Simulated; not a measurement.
What PBE and r²SCAN cost for WO3

The system is a periodic cell of composition WO3. A run at the r²SCAN level (16 atoms, 6×6×4 k mesh) needed 66 s, on 4 threads of an Intel Xeon 6975P-C (Granite Rapids). Every run below took under five minutes.

Cell: 16 atoms, edges of 5.383, 5.363 and 7.874 Å, angles of 90°, 14.21 Å³ per atom. Single points with forces, stress, bands on a path, DOS, populations and fields on a grid, run with an electronic-structure code. Settings: a 6×6×4 k mesh; no spin polarisation. Hardware for each run: 4 threads of an Intel Xeon 6975P-C (Granite Rapids).

Method  Basis        Gap (eV)  Pressure (GPa)  Largest force (eV/Å)  Wall time
PBE     PAW, 420 eV  1.63      0.0             0.001                 44 s
r²SCAN  PAW, 500 eV  1.91      −5.6            0.475                 66 s

No cost ratio is given, since the runs differ in settings.

The r²SCAN run was launched with:
    dft run input.yaml --threads 4 --pin off --max-ram 10240MiB --backend cpu --events-out ev --progress --plain --runs-dir out

Times are wall-clock times, each measured once on a shared host, where other jobs can slow it. The program was a development build of December 2026, and later builds may differ in speed. Gaps are read on the k mesh, which can miss the band edges. The results hold for the settings shown, and need not be converged.
